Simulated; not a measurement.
# What PBE and r²SCAN cost for Be3Pd

The system is a crystal of composition Be3Pd. A relaxation of cell and atoms at the r²SCAN level (4 atoms, 14×14×14 k mesh) needed 34 s, on 1 thread of an Arm Neoverse V1. Every run below took under a minute.

Starting cell: 4 atoms, space group Pm-3m, edges of 3.400 Å, angles of 90°, 9.83 Å³ per atom. Relaxations of cell and atoms, run with an electronic-structure code. Settings: a 14×14×14 k mesh; no spin polarisation.

| Method | Basis | Relaxed volume (Å³/atom) | Gap (eV) | Wall time | Hardware |
| --- | --- | --- | --- | --- | --- |
| PBE | PAW, 420 eV | 9.95 | none | 14 s | 1 thread, Arm Neoverse V2 |
| r²SCAN | PAW, 500 eV | 9.86 | none | 34 s | 1 thread, Arm Neoverse V1 |

No cost ratio is given, since the runs differ in hardware and settings.

The r²SCAN run was launched with `dft run input.yaml --threads 1 --pin off --max-ram 2560MiB --backend cpu --events-out ev --progress --plain --runs-dir out`.

Each time is the wall time of a single run on a shared host, where other jobs can slow it. The program was a development build of December 2026, and later builds may differ in speed. The results hold for the settings shown, and need not be converged.
